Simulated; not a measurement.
# C5H10Si: results and run times by method

C5H10Si (SMILES C=C(C)C(=C)[SiH3]) has 16 atoms, and is taken here as neutral and with spin multiplicity 1. A run at the r²SCAN-D4/def2-SVP level (138 basis functions) needed 1.5 s, on 2 threads of an Intel Xeon 6975P-C (Granite Rapids).

Neighbour distances: Si–C 1.89 Å, C–C 1.33 to 1.50 Å, Si–H 1.46 to 1.47 Å, C–H 1.08 to 1.09 Å. Single points, run with an electronic-structure code. Hardware for each run: 2 threads of an Intel Xeon 6975P-C (Granite Rapids).

| Method | Basis | Energy (hartree) | HOMO–LUMO gap (eV) | Wall time | Notes |
| --- | --- | --- | --- | --- | --- |
| r²SCAN-D4 | def2-SVP (138 functions) | −485.60401 | 4.62 | 1.5 s | no search from other starts |
| HF | STO-3G (44 functions) | −478.38079 | – | 0.18 s |  |

No cost ratio is given, since the runs differ in settings.

The r²SCAN-D4/def2-SVP run was launched with `dft run input.yaml --threads 2 --pin off --max-ram 5220MiB --events-out events.jsonl --progress --plain --runs-dir runs`.

Times are wall-clock times, each measured once on a shared host, where other jobs can slow it. The times of the program are those of a development build of December 2026. Unless noted, its times include a search for a lower state from other starts. The results hold for the settings shown, and need not be converged.
